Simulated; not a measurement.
How long does CCSD(T) take for CH4ClFSn?

CH4ClFSn (SMILES F[CH2][SnH2][Cl]) has 8 atoms, and is taken here as neutral and with spin multiplicity 1. A run at the CCSD(T)/def2-TZVPP level (210 basis functions) needed 1.8 min, on 4 threads of an Arm Neoverse V1. Every run below took under five minutes.

Neighbour distances include: Sn–Cl 2.34 Å, Sn–C 2.16 Å, C–F 1.38 Å, Sn–H 1.70 to 1.71 Å. Single points, run with an electronic-structure code. Settings: core potential. Hardware for each run: 4 threads of an Arm Neoverse V1.

Method     Basis                       Energy (hartree)  Correlation energy (hartree)  HOMO–LUMO gap (eV)  Dipole (D)  Wall time  Notes
PBE-D4     def2-TZVPP (210 functions)  −814.60278        –                             5.31                2.56        2.0 s      also forces
r²SCAN-D4  def2-TZVPP (210 functions)  −814.92697        –                             5.92                2.67        4.1 s      also forces
B3LYP-D4   def2-TZVPP (210 functions)  −815.04417        –                             7.00                2.67        3.6 s      also forces
PBE0-D4    def2-TZVPP (210 functions)  −814.65592        –                             7.49                –           2.4 s
ωB97X-V    def2-TZVPP (210 functions)  −814.81198        –                             11.75               –           6.0 s
B2PLYP     def2-TZVPP (210 functions)  −814.50913        –                             –                   –           4.1 s      11 frozen orbitals
MP2        def2-QZVPP (386 functions)  −813.80054        −1.20632                      –                   –           13 s       11 frozen orbitals
CCSD(T)    def2-TZVPP (210 functions)  −813.57409        −1.00113                      –                   –           1.8 min    11 frozen orbitals

With matching settings and hardware, r²SCAN-D4/def2-TZVPP took about 2.1 times as long as PBE-D4/def2-TZVPP, and B3LYP-D4/def2-TZVPP about 1.8 times. No ratio to PBE-D4/def2-TZVPP is drawn for the other higher levels, since the runs differ in settings.

The CCSD(T)/def2-TZVPP run was launched with:
    dft run in.yaml --threads 4 --pin off --events-out ev --progress --plain --max-ram 10444MiB

Times are wall-clock times, each measured once on a shared host, where other jobs can slow it. The program was a development build of December 2026, and later builds may differ in speed. Unless noted, its times include a search for a lower state from other starts. Results belong to these settings; their convergence is not shown here.
